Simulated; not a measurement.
In31GeO48 at 2 levels of theory: results, times and hardware

The system is a supercell of composition In31GeO48 with a charge of +1 per cell. A run at the HSE06 level (80 atoms, 1×1×1 shifted k mesh) needed 26 s, on one NVIDIA GB200 GPU and 8 threads of an Arm Neoverse V2.

Cell: 80 atoms, edges of 10.161 Å, angles of 90°, 13.12 Å³ per atom. Single point with forces, populations and analysis of states, run with an electronic-structure code. Settings: plane waves to 420 eV with PAW; a 1×1×1 shifted k mesh; no spin polarisation; symmetry off. HSE06 took 26 s on one NVIDIA GB200 GPU and 8 threads of an Arm Neoverse V2. Result: gap 3.53 eV, largest force 0.162 eV/Å.

Starting cell: 80 atoms, edges of 10.161 Å, angles of 90°, 13.12 Å³ per atom. Its atoms' positions may differ from those above. Relaxation of the atoms, run with an electronic-structure code. Further output: populations. Settings: plane waves to 420 eV with PAW; a 1×1×1 shifted k mesh; no spin polarisation; symmetry off. PBEsol took 5.5 s on one NVIDIA GB200 GPU and 8 threads of an Arm Neoverse V2. Result: gap 2.05 eV.

The HSE06 run was launched with:
    dft run in.yaml --threads 8 --pin off --max-ram 118750MiB --runs-dir r --events-out ev --progress --plain --backend cuda --devices 0, --max-vram 170GiB

Each time is the wall time of a single run on a shared host, where other jobs can slow it. Other jobs may have used the GPU too. The program was a development build of December 2026, and later builds may differ in speed. Gaps lie between the cell's highest filled and lowest empty level on the k mesh. Results belong to these settings; their convergence is not shown here.
